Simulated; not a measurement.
# LiVO2 at 2 levels of theory: results, times and hardware

The system is a periodic cell of composition LiVO2. A relaxation of cell and atoms at the r²SCAN level (8 atoms, 8×8×8 k mesh) needed 9.5 min, on 2 threads of an Intel Xeon 6975P-C (Granite Rapids).

Starting cell: 8 atoms, edges of 5.125, 5.125 and 3.985 Å, angles of 112.9°, 112.9° and 45.8°, 8.50 Å³ per atom. Relaxation of cell and atoms, run with an electronic-structure code. Further output: populations. Settings: plane waves to 500 eV with PAW; an 8×8×8 k mesh; spin-polarised. r²SCAN took 9.5 min on 2 threads of an Intel Xeon 6975P-C (Granite Rapids). Result: relaxed volume 8.49 Å³/atom, no gap.

Another cell: 8 atoms, edges of 4.067, 4.071 and 5.341 Å, angles of 112.4°, 112.4° and 90°, 9.31 Å³ per atom. Single point with forces, stress, Bader charges, populations and fields on a grid, run with an electronic-structure code. Settings: plane waves to 420 eV with PAW; an 8×8×8 k mesh; spin-polarised. PBE took 1.9 min on 2 threads of an Intel Xeon at 2.7 GHz. Result: no gap, pressure −9.3 GPa, largest force 0.116 eV/Å.

The r²SCAN run was launched with `dft run input.yaml --threads 2 --pin off --max-ram 5120MiB --backend cpu --events-out ev --progress --plain --runs-dir out`.

Each time is the wall time of a single run on a host shared with other jobs, which makes it rough. The times of the program are those of a development build of December 2026. With spin, its times can include a search for a lower state. Some runs may not have reached the lowest state. The results hold for the settings shown, and need not be converged.
